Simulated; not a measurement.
# Timings for CH4AlBr: PBE, CCSD(T) and more

CH4AlBr has 7 atoms, and is taken here as neutral and with spin multiplicity 1. A run at the CCSD(T)/def2-TZVPP level (177 basis functions) finished in 48 s, on 2 threads of an Arm Neoverse V2.

Neighbour distances: C–Br 1.95 Å, Al–C 1.97 Å, Al–H 1.58 to 1.59 Å, C–H 1.09 Å. Single points, computed with an electronic-structure code. Settings: def2-TZVPP (177 functions). Hardware for each run: 2 threads of an Arm Neoverse V2.

| Method | Energy (hartree) | Correlation energy (hartree) | HOMO–LUMO gap (eV) | Wall time | Notes |
| --- | --- | --- | --- | --- | --- |
| PBE-D4 | −2856.51597 | – | – | 1.9 s |  |
| r²SCAN-D4 | −2857.02865 | – | – | 4.4 s |  |
| B3LYP-D4 | −2857.16392 | – | – | 3.0 s |  |
| PBE0-D4 | −2856.63689 | – | 5.70 | 2.9 s |  |
| ωB97M-V | −2856.90850 | – | – | 9.5 s |  |
| CCSD(T) | −2855.12154 | −0.58522 | – | 48 s | 15 frozen orbitals |

With matching settings and hardware, r²SCAN-D4 took about 2.3 times as long as PBE-D4, ωB97M-V about 4.9 times and CCSD(T) about 24 times.

The CCSD(T) run was launched with `dft run in.yaml --threads 2 --pin off --events-out ev --progress --plain --max-ram 4352MiB`.

Each time is the wall time of a single run on a shared host, where other jobs can slow it. The program was a development build of December 2026, and later builds may differ in speed. Unless noted, its times include a search for a lower state from other starts. The results hold for the settings shown, and need not be converged.
